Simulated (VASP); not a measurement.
# How long does r²SCAN take for CaTi2N2?

The system is a crystal of composition CaTi2N2. A run at the r²SCAN level (5 atoms, 12×12×6 k mesh) needed 33 min in VASP, with 1 MPI rank on an Intel Xeon.

Cell: 5 atoms, space group P-3m1, edges of 3.420, 3.420 and 6.591 Å, angles of 90°, 90° and 120°, 13.35 Å³ per atom. Single points with forces, stress and populations, run with VASP 6.6.1. Settings: a 12×12×6 k mesh; spin-polarised. Each run used 1 MPI rank on an Intel Xeon.

| Method | Basis | Gap (eV) | Pressure (GPa) | Largest force (eV/Å) | Wall time |
| --- | --- | --- | --- | --- | --- |
| PBE | PAW (Ca_sv, N, Ti_sv), 600 eV | none | −0.8 | 0.467 | 14 min |
| r²SCAN | PAW (Ca_sv, N, Ti_sv), 660 eV | none | −2.4 | 0.805 | 33 min |

No cost ratio is given, since the runs differ in settings. The time of r²SCAN includes a first step with PBE, which took 9.2 min.

Each step of the r²SCAN run was launched with `mpirun -np 1 vasp_std > vasp.out`.

Times are wall-clock times, each measured once on a host shared with other jobs, which makes it rough. The results hold for the settings shown, and need not be converged.
